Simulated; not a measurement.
# The cost of calculations on Sn6Se6

The system is a sheet of composition Sn6Se6. A run at the r²SCAN level (12 atoms, 10×10×1 k mesh) needed 3.9 min, on 4 threads of an Arm Neoverse V1. Every run below took under five minutes.

Cell: 12 atoms, edges of 4.190, 4.460 and 52.441 Å, angles of 90°. Single points, run with an electronic-structure code. Settings: a 10×10×1 k mesh; no spin polarisation. Each one ran with 4 threads of an Arm Neoverse V1.

| Method | Basis | Gap (eV) | Wall time |
| --- | --- | --- | --- |
| LDA | PAW, 420 eV | 0.80 | 2.2 min |
| r²SCAN | PAW, 500 eV | 1.14 | 3.9 min |

No cost ratio is given, since the runs differ in settings.

The r²SCAN run was launched with `dft run input.yaml --threads 4 --pin off --max-ram 16384MiB --backend cpu --events-out ev --progress --plain --runs-dir out`.

Each time is the wall time of a single run on a shared host, where other jobs can slow it. The program was a development build of December 2026, and later builds may differ in speed. Gaps are read on the k mesh, which can miss the band edges. Results belong to these settings; their convergence is not shown here.
